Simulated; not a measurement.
# C2H6B2FLi: results and run times by method

C2H6B2FLi has 12 atoms, and is taken here as neutral and with spin multiplicity 1. A run at the r²SCAN-D4/def2-SVP level (109 basis functions) took 1.8 s, on 2 threads of an Intel Xeon at 2.7 GHz. Every run below took under ten seconds.

Neighbour distances include: B–F 1.45 Å, Li–F 1.74 Å, B–C 1.48 to 1.61 Å, Li–C 2.17 to 2.38 Å. Single points, run with an electronic-structure code. Each one ran with 2 threads of an Intel Xeon at 2.7 GHz.
- r²SCAN-D4 (def2-SVP, 109 functions; no search from other starts): 1.8 s; energy −236.66579 hartree
- HF (STO-3G, 36 functions): 0.20 s; energy −232.51901 hartree

No cost ratio is given, since the runs differ in settings.

The r²SCAN-D4/def2-SVP run was launched with `dft run input.yaml --threads 2 --pin off --max-ram 4350MiB --events-out events.jsonl --progress --plain --runs-dir runs`.

Each time is the wall time of a single run on a shared host, where other jobs can slow it. The program was a development build of December 2026, and later builds may differ in speed. Unless noted, its times include a search for a lower state from other starts. The results hold for the settings shown, and need not be converged.
